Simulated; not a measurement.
# GaAlBSiH6 at 2 levels of theory: results, times and hardware

GaAlBSiH6 has 10 atoms, and is taken here with a charge of +1 and with spin multiplicity 1. A run at the r²SCAN-D4/def2-SVP level (112 basis functions) finished in 2.8 s, on 2 threads of an Intel Xeon Platinum 8259CL (Cascade Lake).

Neighbour distances include: Al–Si 2.49 Å, B–Si 2.03 Å, Al–B 2.40 Å, Si–H 1.49 Å. No bond of normal length joins AlBSiH6 and Ga, which come within 2.48 Å. Single points, run with an electronic-structure code. Each run used 2 threads of an Intel Xeon Platinum 8259CL (Cascade Lake).

| Method | Basis | Energy (hartree) | HOMO–LUMO gap (eV) | Wall time | Notes |
| --- | --- | --- | --- | --- | --- |
| r²SCAN-D4 | def2-SVP (112 functions) | −2484.36651 | 1.30 | 2.8 s | no search from other starts |
| HF | STO-3G (47 functions) | −2452.99688 | – | 2.3 s |  |

No cost ratio is given, since the runs differ in settings.

The r²SCAN-D4/def2-SVP run was launched with `dft run input.yaml --threads 2 --pin off --max-ram 4350MiB --events-out events.jsonl --progress --plain --runs-dir runs`.

Times are wall-clock times, each measured once on a shared host, where other jobs can slow it. The program was a development build of December 2026, and later builds may differ in speed. Unless noted, its times include a search for a lower state from other starts. Results belong to these settings; their convergence is not shown here.
